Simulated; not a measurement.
CHBTe at 6 levels of theory: results, times and hardware

CHBTe (SMILES B#C[TeH]) has 4 atoms, and is taken here as neutral and with spin multiplicity 1. A run at the CCSD(T)/def2-TZVPP level (126 basis functions) needed 36 s, on 2 threads of an Arm Neoverse V1.

Neighbour distances: C–Te 1.94 Å, B–C 1.43 Å, Te–H 1.68 Å. Single points, run with an electronic-structure code. Settings: def2-TZVPP (126 functions); core potential. Each one ran with 2 threads of an Arm Neoverse V1.

Method     Energy (hartree)  Correlation energy (hartree)  HOMO–LUMO gap (eV)  Wall time  Notes
PBE-D4     −331.29285        –                             –                   1.7 s
r²SCAN-D4  −331.44331        –                             –                   4.1 s
B3LYP-D4   −331.47707        –                             –                   1.6 s
PBE0-D4    −331.29969        –                             2.16                1.6 s
ωB97M-V    −331.31224        –                             –                   6.5 s
CCSD(T)    −330.65255        −0.73869                      –                   36 s       6 frozen orbitals

On like hardware and at like settings, r²SCAN-D4 took about 2.4 times as long as PBE-D4, ωB97M-V about 3.8 times and CCSD(T) about 21 times. The T1 diagnostic reaches 0.070, so coupled cluster is less dependable here than usual.

The CCSD(T) run was launched with:
    dft run in.yaml --threads 2 --pin off --events-out ev --progress --plain --max-ram 4352MiB

Each time is the wall time of a single run on a shared host, where other jobs can slow it. The times of the program are those of a development build of December 2026. Unless noted, its times include a search for a lower state from other starts. The results hold for the settings shown, and need not be converged.
